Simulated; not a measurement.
# The cost of calculations on C3H2O2S

C3H2O2S has 8 atoms, and is taken here with a charge of +1 and with spin multiplicity 2. A run at the PBE0-D4/def2-SVP level (98 basis functions) took 3.7 s, on 4 threads of an Intel Xeon Platinum 8488C (Sapphire Rapids). Every run below took under a minute.

Neighbour distances: C–S 1.64 Å, C–O 1.34 Å, C–C 1.36 Å, C–H 1.08 Å. Single points, computed with an electronic-structure code. Settings: unrestricted. Each one ran with 4 threads of an Intel Xeon Platinum 8488C (Sapphire Rapids).

| Method | Basis | Energy (hartree) | Wall time | Notes |
| --- | --- | --- | --- | --- |
| LDA | def2-TZVPP | −660.45493 | 9.7 s |  |
| PBE-D4 | def2-TZVPP | −663.47111 | 25 s |  |
| r²SCAN-D4 | def2-TZVPP | −663.76137 | 14 s |  |
| B3LYP-D4 | def2-TZVPP | −663.94371 | 14 s |  |
| PBE0-D4 | def2-SVP (98 functions) | −663.05126 | 3.7 s |  |
| ωB97M-V | def2-TZVPP | −663.81963 | 27 s |  |
| B2PLYP | def2-TZVPP | −663.59796 | 18 s | 10 frozen orbitals |

No ratio to PBE-D4/def2-TZVPP is drawn for the higher levels, because of different settings or searches for a lower state.

The PBE0-D4/def2-SVP run was launched with `dft run input.yaml --threads 4 --pin off --max-ram 10240MiB --backend cpu --events-out ev --progress --plain --runs-dir out`.

Each time is the wall time of a single run on a host shared with other jobs, which makes it rough. The times of the program are those of a development build of December 2026. Unless noted, its times include a search for a lower state from other starts. The results hold for the settings shown, and need not be converged.
